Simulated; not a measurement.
# How long does r²SCAN take for ZrZn?

The system is a crystal of composition ZrZn. A run at the r²SCAN level (2 atoms, 11×11×11 k mesh) took 14 s, on 1 thread of an Intel Xeon 6975P-C (Granite Rapids), building on an earlier run.

Starting cell: 6 atoms, space group Fm-3m, edges of 2.359, 2.359 and 5.778 Å, angles of 90°, 90° and 120°, 4.64 Å³ per atom. Relaxation of cell and atoms, computed with an electronic-structure code. Settings: plane waves to 420 eV with PAW; a 9×9×4 k mesh; no spin polarisation. PBE took 1.9 min on 1 thread of an AMD EPYC 9R45 (Zen 5). Result: relaxed volume 18.60 Å³/atom, no gap.

Another cell: 2 atoms, space group Fm-3m, edges of 3.640 Å, angles of 60°, 17.05 Å³ per atom. Single point with forces, stress, bands on a path, DOS, Bader charges, populations and fields on a grid, computed with an electronic-structure code. Settings: plane waves to 500 eV with PAW; an 11×11×11 k mesh; no spin polarisation; started from an earlier run. r²SCAN took 14 s on 1 thread of an Intel Xeon 6975P-C (Granite Rapids). Result: no gap, pressure 25.0 GPa.

The r²SCAN run was launched with `dft run input.yaml --threads 1 --pin off --max-ram 2560MiB --backend cpu --events-out ev --progress --plain --runs-dir out`.

Each time is the wall time of a single run on a shared host, where other jobs can slow it. The times of the program are those of a development build of December 2026. Results belong to these settings; their convergence is not shown here.
